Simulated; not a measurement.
# In3H11O10 at 3 levels of theory: results, times and hardware

In3H11O10 has 24 atoms, and is taken here with a charge of −1 and with spin multiplicity 2. A run at the HSE06-D4/def2-TZVP level (526 basis functions) took 6.0 s, on one NVIDIA H100 GPU and 2 threads of an AMD EPYC 7R13 (Zen 3), building on an earlier run. Every run below took under ten seconds.

Neighbour distances: In–In 3.17 to 3.26 Å, In–O 2.00 to 2.34 Å, O–H 0.97 to 1.01 Å. Single points, computed with an electronic-structure code. Settings: def2-TZVP (526 functions); unrestricted; no search from other starts; density fitting; core potential. Each run used one NVIDIA H100 GPU and 2 threads of an AMD EPYC 7R13 (Zen 3).
- PBE-D4 (started from an earlier run): 4.7 s; energy −1329.18720 hartree
- HSE06-D4 (started from an earlier run): 6.0 s; energy −1329.11147 hartree
- PBE0-D4: 8.0 s; energy −1329.14984 hartree

No ratio to PBE-D4 is drawn for HSE06-D4 or PBE0-D4, because of different settings or a start from an earlier run. The highest filled level lies above zero in at least one run, where the extra charge is then held only by the finite basis.

The HSE06-D4 run was launched with `dft run in.yaml --threads 2 --pin off --events-out ev --progress --plain --max-ram 32768MiB --backend cuda --devices 0, --max-vram 18GiB`.

Times are wall-clock times, each measured once on a shared host, where other jobs can slow it. Other jobs may have used the GPU too. The times of the program are those of a development build of December 2026. Results belong to these settings; their convergence is not shown here.
